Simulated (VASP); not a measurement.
What PBE and r²SCAN cost for RhSb

The system is a crystal of composition RhSb. A run at the r²SCAN level (8 atoms, 4×4×4 k mesh) needed 20 min in VASP, with 1 MPI rank on an Intel Xeon Platinum 8481C (Sapphire Rapids).

Starting cell: 8 atoms, space group P2_1/c, edges of 5.268, 5.245 and 6.234 Å, angles of 90°, 66.5° and 90°, 19.74 Å³ per atom. Relaxation of cell and atoms, run with VASP 6.6.1. Settings: plane waves to 500 eV with PAW (Rh_pv, Sb); a 4×4×4 k mesh; no spin polarisation. PBE took 72 min with 1 MPI rank on an Intel Xeon (Emerald Rapids). Result: relaxed volume 19.23 Å³/atom, no gap.

Another cell: 8 atoms, space group P2_1/c, edges of 5.052, 4.757 and 6.627 Å, angles of 90°, 72.1° and 90°, 18.94 Å³ per atom. Single point with forces and stress, run with VASP 6.6.1. Settings: plane waves to 550 eV with PAW (Rh_pv, Sb); a 4×4×4 k mesh; no spin polarisation. r²SCAN took 20 min with 1 MPI rank on an Intel Xeon Platinum 8481C (Sapphire Rapids). Result: no gap, pressure 0.0 GPa, largest force 0.013 eV/Å.

The time of r²SCAN includes a first step with PBE, which took 6.4 min.

Each step of the r²SCAN run was launched with:
    mpirun -np 1 vasp_std > vasp.out

Each time is the wall time of a single run on a host shared with other jobs, which makes it rough. The results hold for the settings shown, and need not be converged.
